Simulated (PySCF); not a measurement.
# C2H8GeO2Si at 2 levels of theory: results, times and hardware

C2H8GeO2Si (SMILES [GeH3][SiH]1OCCO1) has 14 atoms, and is taken here as neutral and with spin multiplicity 1. An NMR calculation at the PBE0/pcSseg-1 level (173 basis functions) finished in 35 s in PySCF, on 1 thread of an Arm Neoverse V1.

Neighbour distances include: Ge–Si 2.30 Å, Si–O 1.64 Å, C–O 1.39 to 1.40 Å, C–C 1.54 Å. NMR calculation with field gradients and fields on a grid, computed with PySCF 2.14.0 (with in-house routines). Settings: pcSseg-1 (173 functions); density fitting. PBE0 took 35 s on 1 thread of an Arm Neoverse V1. Result: mean C shielding 121.8 ppm, mean H shielding 27.81 ppm, HOMO–LUMO gap 7.75 eV.

Another geometry was used too. Neighbour distances include: Ge–Si 2.36 Å, Si–O 1.66 Å, C–O 1.42 Å, C–C 1.57 Å. Single point, computed with PySCF 2.14.0 (with in-house routines). Settings: 6-311G** (190 functions); density fitting. BLYP took 24 s on 1 thread of an Arm Neoverse V1. Result: energy −2598.02131 hartree, HOMO–LUMO gap 5.29 eV, dipole 1.43 D.

Times are wall-clock times, each measured once on a shared host, where other jobs can slow it. Results belong to these settings; their convergence is not shown here.
